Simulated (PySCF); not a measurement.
# How long does PBE0 take for C7H11FSi?

C7H11FSi (SMILES CC(C)C1=C[SiH2]C(F)=C1) has 20 atoms, and is taken here as neutral and with spin multiplicity 1. An NMR calculation at the PBE0/pcSseg-1 level (215 basis functions) needed 75 s in PySCF, on 1 thread of an Arm Neoverse N1. Every run below took under five minutes.

Neighbour distances include: Si–C 1.86 to 1.89 Å, C–F 1.33 Å, C–C 1.34 to 1.53 Å, Si–H 1.49 Å. NMR calculations, computed with PySCF 2.14.0 (with in-house routines). Settings: pcSseg-1 (215 functions); density fitting. Each one ran with 1 thread of an Arm Neoverse N1.
- PBE0 (also field gradients): 75 s; mean C shielding 85.9 ppm, mean H shielding 28.58 ppm, HOMO–LUMO gap 5.10 eV
- ωB97X-D: 95 s; mean C shielding 85.7 ppm, mean H shielding 28.71 ppm, HOMO–LUMO gap 8.66 eV

No cost ratio is given, since the runs differ in settings.

Times are wall-clock times, each measured once on a shared host, where other jobs can slow it. Results belong to these settings; their convergence is not shown here.
